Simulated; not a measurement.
# Timings for C3H9OV: HF and r²SCAN

C3H9OV has 14 atoms, and is taken here as neutral and with spin multiplicity 1. A run at the r²SCAN-D4/def2-SVP level (132 basis functions) finished in 5.7 s, on 2 threads of an Intel Xeon at 2.5 GHz (Skylake/Cascade Lake).

Neighbour distances: V–O 1.56 Å, V–C 2.00 Å, C–O 1.36 Å, C–H 1.09 to 1.10 Å. Single points, run with an electronic-structure code. Hardware for each run: 2 threads of an Intel Xeon at 2.5 GHz (Skylake/Cascade Lake).
- r²SCAN-D4 (def2-SVP, 132 functions; no search from other starts): 5.7 s; energy −1138.48097 hartree, HOMO–LUMO gap 0.93 eV
- HF (STO-3G, 47 functions): 1.6 s; energy −1124.41521 hartree

No ratio is drawn from the two times, since the runs differ in settings.

The r²SCAN-D4/def2-SVP run was launched with `dft run input.yaml --threads 2 --pin off --max-ram 6090MiB --events-out events.jsonl --progress --plain --runs-dir runs`.

Each time is the wall time of a single run on a shared host, where other jobs can slow it. The times of the program are those of a development build of December 2026. Unless noted, its times include a search for a lower state from other starts. The results hold for the settings shown, and need not be converged.
